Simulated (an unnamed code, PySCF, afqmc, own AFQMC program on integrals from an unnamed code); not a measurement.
# Timings for CH3O: PBE and more

CH3O has 5 atoms, and is taken here with a charge of +1 and with spin multiplicity 1.

Neighbour distances: C–O 1.36 Å, C–H 1.10 Å. Single points, computed with the unnamed code.

| Method | Basis | Energy (hartree) | Correlation energy (hartree) | Wall time | Hardware | Notes |
| --- | --- | --- | --- | --- | --- | --- |
| PBE | cc-pVDZ (43 functions) | −114.52139 | – | 4.4 s | 1 thread, Arm Neoverse V2 | unrestricted |
| r²SCAN | cc-pVDZ (43 functions) | −114.59181 | – | 11 s | 1 thread, Arm Neoverse V2 | unrestricted |
| HF | cc-pVDZ (43 functions) | −114.03742 | – | 0.51 s | 1 thread, Arm Neoverse V2 | unrestricted |
| B3LYP | cc-pVDZ (43 functions) | −114.64975 | – | 4.0 s | 1 thread, Arm Neoverse V2 | unrestricted |
| PBE0 | cc-pVDZ (43 functions) | −114.52018 | – | 2.0 s | 1 thread, Arm Neoverse V2 | unrestricted |
| ωB97M-V | cc-pVDZ (43 functions) | −114.58924 | – | 11 s | 1 thread, Arm Neoverse V2 | unrestricted |
| B2PLYP | cc-pVDZ (43 functions) | −114.53286 | – | 3.3 s | 1 thread, Arm Neoverse V2 | 2 frozen orbitals; unrestricted |
| MP2 | cc-pVDZ (43 functions) | −114.29777 | −0.26034 | 1.1 s | 1 thread, Arm Neoverse V2 | 2 frozen orbitals; unrestricted |
| RPA@PBE | cc-pVDZ (43 functions) | −114.50175 | −0.50490 | 7.0 s | 1 thread, Arm Neoverse V2 | 2 frozen orbitals; unrestricted |
| CCSD(T) | cc-pVDZ (43 functions) | −114.31678 | −0.35028 | 1.1 s | 1 thread, Arm Neoverse V2 | 2 frozen orbitals |
| CCSD(T) | def2-TZVPP (104 functions) | −114.42890 | −0.42475 | 12 s | 1 × NVIDIA H100 + 1 thread, AMD EPYC 7R13 (Zen 3) | 2 frozen orbitals |
| CCSD(T) | def2-QZVPP (204 functions) | −114.45840 | −0.44908 | 19 min | 1 thread, Arm Neoverse V1 | 2 frozen orbitals |
| CCSDT(Q) | cc-pVDZ (43 functions) | −114.32475 | −0.35825 | 10 s | 1 thread, Arm Neoverse V2 | 2 frozen orbitals |

With matching settings and hardware, CCSDT(Q)/cc-pVDZ took about 9.5 times as long as CCSD(T)/cc-pVDZ. ⟨S²⟩ of the unrestricted determinant reaches 1.01, against 0.00 for a pure spin state. CCSDT(Q)/cc-pVDZ lies 7.97 millihartree below CCSD(T)/cc-pVDZ. The T1 diagnostic reaches 0.050, so coupled cluster is less dependable here than usual.

The geometry is the same as above. Single points, computed with afqmc (an in-house AFQMC program). Settings: 12 correlated electrons; integrals made beforehand.

| Method | Basis | Energy (hartree) | Hardware | Notes |
| --- | --- | --- | --- | --- |
| AFQMC/HF | cc-pVDZ (43 functions) | −114.33255 | 1 thread, Intel Xeon 6975P-C (Granite Rapids) | phaseless, with the HF trial state; statistical error 3.34 millihartree |
| AFQMC/HF | cc-pVQZ (200 functions) | −114.46764 | 1 × NVIDIA H100 + 2 threads, AMD EPYC 7R13 (Zen 3) | phaseless, with the HF trial state; statistical error 1.33 millihartree |

Another geometry was used too. Neighbour distances: C–O 1.36 Å, C–H 1.10 to 1.11 Å. Single points, computed with the unnamed code.

| Method | Basis | Energy (hartree) | Wall time | Hardware | Notes |
| --- | --- | --- | --- | --- | --- |
| PBE | def2-TZVPP (104 functions) | −114.51757 | 2.3 s | 1 thread, AMD EPYC 9R45 (Zen 5) |  |
| full CI | STO-3G (13 functions) | −112.69812 | 1.5 s | 1 thread, Arm Neoverse V2 | 2 frozen orbitals |

No ratio is drawn from the two times, since the runs differ in hardware and settings.

The geometry is the same as just above. Single points, run with PySCF 2.14.0. Settings: STO-3G (13 functions). Each one ran with 1 thread of an Arm Neoverse V2.

| Method | Energy (hartree) | Correlation energy (hartree) | HOMO–LUMO gap (eV) | Notes |
| --- | --- | --- | --- | --- |
| PBE0 | −113.02522 | – | 2.30 |  |
| B2PLYP | −112.97952 | – | – | 2 frozen orbitals |
| MP2 | −112.64821 | −0.08877 | – | 2 frozen orbitals |
| CISD | −112.67905 | −0.11960 | – | 2 frozen orbitals |
| CCSD(T) | −112.69351 | −0.13406 | – | 2 frozen orbitals |

No ratio to PBE0 is drawn for the higher levels, because of a very short run. MP2 gives 66 % of the correlation energy of CCSD(T).

The AFQMC/HF/cc-pVQZ run was launched with `afqmc ham --method phaseless --trial hf --walkers 200 --populations 10 --least-time 40 --time-step 0.005 --steps-per-block 20 --equilibration-blocks 112 --max-blocks 4000 --target-error 0.0010500000000000002 --factor-cut 1e-05 --seed 5879 --taylor-order 6`.

Times are wall-clock times, each measured once on a host shared with other jobs, which makes it rough. Other jobs may have used the GPU too. The times of the unnamed code are those of a development build of December 2026. Unless noted, its times include a search for a lower state from other starts. Results belong to these settings; their convergence is not shown here.
